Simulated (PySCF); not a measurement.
# The cost of calculations on C3H2ClNS

C3H2ClNS (SMILES Clc1ccsn1) has 8 atoms, and is taken here as neutral and with spin multiplicity 1. An NMR calculation at the PBE0/pcSseg-1 level (126 basis functions) finished in 8.3 s in PySCF, on 1 thread of an Arm Neoverse V2.

Neighbour distances include: C–Cl 1.70 Å, N–S 1.63 Å, C–S 1.71 Å, C–N 1.31 Å. NMR calculations with field gradients, computed with PySCF 2.14.0 (with in-house routines). Settings: pcSseg-1 (126 functions); density fitting. Each run used 1 thread of an Arm Neoverse V2.

| Method | Mean C shielding (ppm) | Mean H shielding (ppm) | HOMO–LUMO gap (eV) | Wall time | Notes |
| --- | --- | --- | --- | --- | --- |
| B97-D | 39.5 | 24.22 | 4.39 | 13 s | also a triplet excitation |
| PBE0 | 37.6 | 23.88 | 6.32 | 8.3 s |  |

No cost ratio is given, since the runs differ in settings.

Times are wall-clock times, each measured once on a shared host, where other jobs can slow it. Results belong to these settings; their convergence is not shown here.
